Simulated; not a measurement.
# What PBE and r²SCANh cost for CH4AlFSSi

CH4AlFSSi (SMILES F[C]1(S)[AlH][SiH2]1) has 9 atoms, and is taken here as neutral and with spin multiplicity 1. A geometry optimisation at the r²SCANh/STO-3G level (41 basis functions) needed 78 s, on 1 thread of an Arm Neoverse V2. Every run below took under five minutes.

Neighbour distances at the start include: Al–Si 2.43 Å, C–S 1.79 Å, Si–C 1.85 Å, Al–C 1.93 Å. Geometry optimisations, run with an electronic-structure code.

| Method | Basis | Energy (hartree) | Dipole (D) | Wall time | Hardware |
| --- | --- | --- | --- | --- | --- |
| PBE-D4 | def2-SVP (102 functions) | −1069.41244 | 1.52 | 21 s | 4 threads, Arm Neoverse V1 |
| r²SCANh | STO-3G (41 functions) | −1057.69497 | 1.82 | 78 s | 1 thread, Arm Neoverse V2 |

No cost ratio is given, since the runs differ in hardware and settings.

The r²SCANh/STO-3G run was launched with `dft run input.yaml --threads 1 --pin off --max-ram 2048MiB --backend cpu --events-out ev --progress --plain --runs-dir out`.

Times are wall-clock times, each measured once on a shared host, where other jobs can slow it. The program was a development build of December 2026, and later builds may differ in speed. Unless noted, its times include a search for a lower state from other starts. Results belong to these settings; their convergence is not shown here.
